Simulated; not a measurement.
# Timings for Mo16CS32O: PBE, HSE06 and more

The system is a slab of composition Mo16CS32O. A run at the HSE06-D3(BJ) level (50 atoms, 1×1×1 k mesh) needed 3.9 min, on 8 threads of an Intel Xeon at 2.5 GHz (Skylake/Cascade Lake).

Cell: 50 atoms, edges of 12.640, 12.640 and 18.630 Å, angles of 90°, 90° and 120°. Single points, run with an electronic-structure code. Settings: a 1×1×1 k mesh; no spin polarisation.

| Method | Basis | Gap (eV) | Largest force (eV/Å) | Wall time | Hardware | Notes |
| --- | --- | --- | --- | --- | --- | --- |
| PBE | PAW, 420 eV | 2.22 | 0.105 | 5.0 s | 1 × NVIDIA H100 + 4 threads, AMD EPYC 7R13 (Zen 3) | also forces |
| r²SCAN | PAW, 500 eV | 2.36 | 1.115 | 15 s | 1 × NVIDIA H100 + 4 threads, AMD EPYC 7R13 (Zen 3) | also forces |
| HSE06-D3(BJ) | PAW, 420 eV | 2.86 | – | 3.9 min | 8 threads, Intel Xeon at 2.5 GHz (Skylake/Cascade Lake) |  |
| HSE06-D3(BJ) | PAW, 420 eV | 2.86 | – | 23 s | 1 × NVIDIA H100 + 4 threads, AMD EPYC 7R13 (Zen 3) |  |

No ratio to PBE is drawn for r²SCAN, HSE06-D3(BJ) (CPU) or HSE06-D3(BJ) (GPU), since the runs differ in hardware or settings. From PBE to HSE06-D3(BJ) (CPU) the gap goes from 2.22 to 2.86 eV.

The HSE06-D3(BJ) (CPU) run was launched with `dft run input.yaml --threads 8 --pin off --max-ram 15360MiB --backend cpu --events-out ev --progress --plain --runs-dir out`.

Each time is the wall time of a single run on a shared host, where other jobs can slow it. Other jobs may have used the GPU too. The program was a development build of December 2026, and later builds may differ in speed. Gaps lie between the cell's highest filled and lowest empty level on the k mesh. The results hold for the settings shown, and need not be converged.
